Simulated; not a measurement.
# How long does CCSD(T) take for C6H7BO2?

C6H7BO2 (SMILES B1Cc2occc2CO1) has 16 atoms, and is taken here as neutral and with spin multiplicity 1. A run at the CCSD(T)/def2-SVP level (161 basis functions) took 31 s, on 2 threads of an Intel Xeon 6975P-C (Granite Rapids). Every run below took under a minute.

Neighbour distances include: C–O 1.36 to 1.43 Å, B–O 1.35 Å, C–C 1.37 to 1.49 Å, B–C 1.58 Å. Single points, computed with an electronic-structure code. Each one ran with 2 threads of an Intel Xeon 6975P-C (Granite Rapids).

| Method | Basis | Energy (hartree) | Correlation energy (hartree) | Wall time | Notes |
| --- | --- | --- | --- | --- | --- |
| MP2 | def2-TZVPP (377 functions) | −407.38255 | −1.51526 | 17 s | 9 frozen orbitals |
| CCSD(T) | def2-SVP (161 functions) | −406.74141 | −1.33213 | 31 s | 9 frozen orbitals |

No cost ratio is given, since the runs differ in settings.

Another geometry was used too. Neighbour distances include: C–O 1.35 to 1.42 Å, B–O 1.32 Å, C–C 1.36 to 1.49 Å, B–C 1.61 Å. Single point, computed with an electronic-structure code. Settings: def2-SVP (161 functions); no search from other starts. r²SCAN-D4 took 2.2 s on 2 threads of an Intel Xeon 6975P-C (Granite Rapids). Result: energy −407.64440 hartree, HOMO–LUMO gap 5.07 eV.

The CCSD(T)/def2-SVP run was launched with `dft run input.yaml --threads 2 --pin off --max-ram 5220MiB --events-out events.jsonl --progress --plain --runs-dir runs`.

Each time is the wall time of a single run on a shared host, where other jobs can slow it. The times of the program are those of a development build of December 2026. Unless noted, its times include a search for a lower state from other starts. The results hold for the settings shown, and need not be converged.
